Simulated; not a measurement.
# C7H10O: results and run times by method

C7H10O (SMILES C=CC(=CC)C(C)=O) has 18 atoms, and is taken here as neutral and with spin multiplicity 1. A run at the CCSD(T)/def2-SVP level (162 basis functions) finished in 80 s, on 2 threads of an Intel Xeon at 2.7 GHz.

Neighbour distances: C–O 1.22 Å, C–C 1.35 to 1.52 Å, C–H 1.09 to 1.11 Å. Single points, computed with an electronic-structure code. Each one ran with 2 threads of an Intel Xeon at 2.7 GHz.
- MP2 (def2-TZVPP, 388 functions; 8 frozen orbitals): 27 s; energy −347.22600 hartree, correlation energy −1.37757 hartree
- CCSD(T) (def2-SVP, 162 functions; 8 frozen orbitals): 80 s; energy −346.70422 hartree, correlation energy −1.24298 hartree

No ratio is drawn from the two times, since the runs differ in settings.

Another geometry was used too. Neighbour distances: C–O 1.21 Å, C–C 1.32 to 1.51 Å, C–H 1.08 to 1.09 Å. Single point, run with an electronic-structure code. Settings: def2-SVP (162 functions); no search from other starts. r²SCAN-D4 took 2.8 s on 2 threads of an Intel Xeon at 2.7 GHz. Result: energy −347.48174 hartree, HOMO–LUMO gap 3.58 eV.

The CCSD(T)/def2-SVP run was launched with `dft run input.yaml --threads 2 --pin off --max-ram 5220MiB --events-out events.jsonl --progress --plain --runs-dir runs`.

Each time is the wall time of a single run on a host shared with other jobs, which makes it rough. The times of the program are those of a development build of December 2026. Unless noted, its times include a search for a lower state from other starts. The results hold for the settings shown, and need not be converged.
